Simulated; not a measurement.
# InGaBGeH3: results and run times by method

InGaBGeH3 has 7 atoms, and is taken here as neutral and with spin multiplicity 1. A run at the CCSD(T)/def2-SVP level (119 basis functions) finished in 29 s, on 2 threads of an Arm Neoverse V2. Every run below took under a minute.

Neighbour distances include: In–Ge 3.06 Å, Ga–Ge 2.64 Å, In–B 2.72 Å, B–Ge 2.01 Å. Single points, run with an electronic-structure code. Settings: core potential. Each one ran with 2 threads of an Arm Neoverse V2.

| Method | Basis | Energy (hartree) | Correlation energy (hartree) | Wall time | Notes |
| --- | --- | --- | --- | --- | --- |
| MP2 | def2-TZVPP (219 functions) | −4215.09339 | −0.86023 | 14 s | 23 frozen orbitals |
| CCSD(T) | def2-SVP (119 functions) | −4214.33608 | −0.64972 | 29 s | 23 frozen orbitals |

No ratio is drawn from the two times, since the runs differ in settings.

The CCSD(T)/def2-SVP run was launched with `dft run input.yaml --threads 2 --pin off --max-ram 4350MiB --events-out events.jsonl --progress --plain --runs-dir runs`.

Times are wall-clock times, each measured once on a shared host, where other jobs can slow it. The program was a development build of December 2026, and later builds may differ in speed. Unless noted, its times include a search for a lower state from other starts. The results hold for the settings shown, and need not be converged.
